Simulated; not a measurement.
C4H8O3 at 8 levels of theory: results, times and hardware

C4H8O3 (SMILES COC(=O)CCO) has 15 atoms, and is taken here as neutral and with spin multiplicity 1. A run at the CCSD(T)/def2-TZVPP level (329 basis functions) needed 15 s, on one NVIDIA H100 GPU and 2 threads of an AMD EPYC 7R13 (Zen 3). Every run below took under a minute.

Neighbour distances: C–O 1.21 to 1.43 Å, C–C 1.50 to 1.52 Å, O–H 0.97 Å, C–H 1.09 to 1.10 Å. Single points, computed with an electronic-structure code. Hardware for each run: one NVIDIA H100 GPU and 2 threads of an AMD EPYC 7R13 (Zen 3).

Method     Basis                       Energy (hartree)  Correlation energy (hartree)  HOMO–LUMO gap (eV)  Dipole (D)  Wall time  Notes
PBE-D4     def2-TZVPP (329 functions)  −382.64458        –                             4.96                3.01        4.1 s      also forces
r²SCAN-D4  def2-TZVPP (329 functions)  −382.87835        –                             5.60                3.06        5.0 s      also forces
PBE0-D4    def2-TZVPP (329 functions)  −382.65924        –                             7.80                –           3.8 s
ωB97M-V    def2-TZVPP (329 functions)  −382.93927        –                             12.51               3.08        9.0 s      also forces
ωB97X-V    def2-TZVPP (329 functions)  −382.96158        –                             12.70               –           3.8 s
B2PLYP     def2-TZVPP (329 functions)  −382.79062        –                             –                   –           6.0 s      7 frozen orbitals
MP2        def2-QZVPP (639 functions)  −382.37792        −1.47357                      –                   –           8.5 s      7 frozen orbitals
CCSD(T)    def2-TZVPP (329 functions)  −382.35352        −1.46666                      –                   –           15 s       7 frozen orbitals

No ratio to PBE-D4/def2-TZVPP is drawn for the higher levels, because of different settings or a GPU on a shared host.

The CCSD(T)/def2-TZVPP run was launched with:
    dft run in.yaml --threads 2 --pin off --events-out ev --progress --plain --max-ram 32768MiB --backend cuda --devices 0, --max-vram 18GiB

Each time is the wall time of a single run on a host shared with other jobs, which makes it rough. Other jobs may have used the GPU too. The times of the program are those of a development build of December 2026. Unless noted, its times include a search for a lower state from other starts. The results hold for the settings shown, and need not be converged.
